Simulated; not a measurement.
# How long does CCSD(T) take for InGaH2F?

InGaH2F has 5 atoms, and is taken here with a charge of +1 and with spin multiplicity 1. A run at the CCSD(T)/def2-TZVPP level (157 basis functions) finished in 3.7 min, on 1 thread of an AMD EPYC (Zen 3).

Neighbour distances: In–F 2.17 Å, Ga–F 1.94 Å, In–H 1.68 Å. Single points, run with an electronic-structure code. Settings: core potential. Each one ran with 1 thread of an AMD EPYC (Zen 3).

| Method | Basis | Energy (hartree) | Correlation energy (hartree) | HOMO–LUMO gap (eV) | Wall time | Notes |
| --- | --- | --- | --- | --- | --- | --- |
| PBE0 | def2-TZVPD (168 functions) | −2215.53753 | – | 6.73 | 21 s | also forces |
| CCSD(T) | def2-TZVPP (157 functions) | −2213.69983 | −0.74923 | – | 3.7 min | 14 frozen orbitals |

No ratio is drawn from the two times, since the runs differ in settings.

Another geometry was used too. Neighbour distances: In–F 2.30 Å, Ga–F 2.12 Å, In–H 1.70 Å. Single point, run with an electronic-structure code. Settings: def2-SVP (82 functions); no search from other starts; core potential. r²SCAN-D4 took 4.8 s on 1 thread of an AMD EPYC (Zen 3). Result: energy −2215.51674 hartree, HOMO–LUMO gap 5.81 eV.

The CCSD(T)/def2-TZVPP run was launched with `dft run input.yaml --threads 1 --pin off --max-ram 2610MiB --events-out events.jsonl --progress --plain --runs-dir runs`.

Times are wall-clock times, each measured once on a host shared with other jobs, which makes it rough. The times of the program are those of a development build of December 2026. Unless noted, its times include a search for a lower state from other starts. Results belong to these settings; their convergence is not shown here.
